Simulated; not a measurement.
# ReTe: results and run times by method

The system is a crystal of composition ReTe. A run at the r²SCAN level (2 atoms, 10×10×10 k mesh) finished in 11 s, on 2 threads of an Arm Neoverse V2.

Cell: 2 atoms, space group Fm-3m, edges of 3.928 Å, angles of 60°, 21.43 Å³ per atom. Single points with forces, stress and populations, computed with an electronic-structure code. Settings: a 10×10×10 k mesh; spin-polarised. Hardware for each run: 2 threads of an Arm Neoverse V2.
- PBE (plane waves to 420 eV with PAW): 3.5 s; no gap, pressure 0.0 GPa, net moment 1.61 μB
- r²SCAN (plane waves to 500 eV with PAW; also fields on a grid): 11 s; no gap, pressure 1.3 GPa, net moment 2.21 μB

No ratio is drawn from the two times, since the runs differ in settings.

The r²SCAN run was launched with `dft run input.yaml --threads 2 --pin off --max-ram 2662MiB --backend cpu --events-out ev --progress --plain --runs-dir out`.

Times are wall-clock times, each measured once on a host shared with other jobs, which makes it rough. The times of the program are those of a development build of December 2026. With spin, its times can include a search for a lower state. The results hold for the settings shown, and need not be converged.
